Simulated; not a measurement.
The cost of calculations on C2H7BSi2

C2H7BSi2 (SMILES C#C[SiH2]B[SiH3]) has 12 atoms, and is taken here as neutral and with spin multiplicity 1. A geometry optimisation at the PBE0-D4/def2-SVP level (113 basis functions) finished in 43 s, on 2 threads of an Intel Xeon 6975P-C (Granite Rapids).

Neighbour distances at the start include: Si–C 1.81 Å, B–Si 1.87 to 1.93 Å, C–C 1.16 Å, Si–H 1.45 to 1.53 Å. Geometry optimisations, computed with an electronic-structure code.

Method   Basis                     Energy (hartree)  Dipole (D)  Wall time  Hardware                                                Notes
PBE      STO-3G (40 functions)     −675.70575        0.70        2.5 min    1 thread, Intel Xeon at 2.5 GHz (Skylake/Cascade Lake)  no search from other starts
PBE0-D4  def2-SVP (113 functions)  −683.50463        0.11        43 s       2 threads, Intel Xeon 6975P-C (Granite Rapids)

No cost ratio is given, since the runs differ in hardware and settings. A busy host probably lengthened the run of PBE/STO-3G.

The PBE0-D4/def2-SVP run was launched with:
    dft run input.yaml --threads 2 --pin off --max-ram 3072MiB --backend cpu --events-out ev --progress --plain --runs-dir out

Each time is the wall time of a single run on a host shared with other jobs, which makes it rough. The times of the program are those of a development build of December 2026. Unless noted, its times include a search for a lower state from other starts. The results hold for the settings shown, and need not be converged.
